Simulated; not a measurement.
# Timings for C2H4FNSi: BLYP and r²SCAN0

C2H4FNSi has 9 atoms, and is taken here with a charge of +1 and with spin multiplicity 2. A run at the r²SCAN0/pcseg-2 level (210 basis functions) needed 10 s, on 2 threads of an Intel Xeon 6975P-C (Granite Rapids). Every run below took under a minute.

Neighbour distances include: Si–C 1.87 to 1.90 Å, C–F 1.36 Å, C–N 1.26 Å, C–C 1.48 Å. Single points, computed with an electronic-structure code. Settings: unrestricted. Each run used 2 threads of an Intel Xeon 6975P-C (Granite Rapids).

| Method | Basis | Energy (hartree) | Wall time | Notes |
| --- | --- | --- | --- | --- |
| BLYP | def2-SVPD (139 functions) | −521.97699 | 6.5 s | density fitting; also forces |
| r²SCAN0 | pcseg-2 (210 functions) | −522.19264 | 10 s |  |

No cost ratio is given, since the runs differ in settings.

The r²SCAN0/pcseg-2 run was launched with `dft run in.yaml --threads 2 --pin off --events-out ev --progress --plain --max-ram 4352MiB`.

Times are wall-clock times, each measured once on a shared host, where other jobs can slow it. The times of the program are those of a development build of December 2026. Unless noted, its times include a search for a lower state from other starts. Results belong to these settings; their convergence is not shown here.
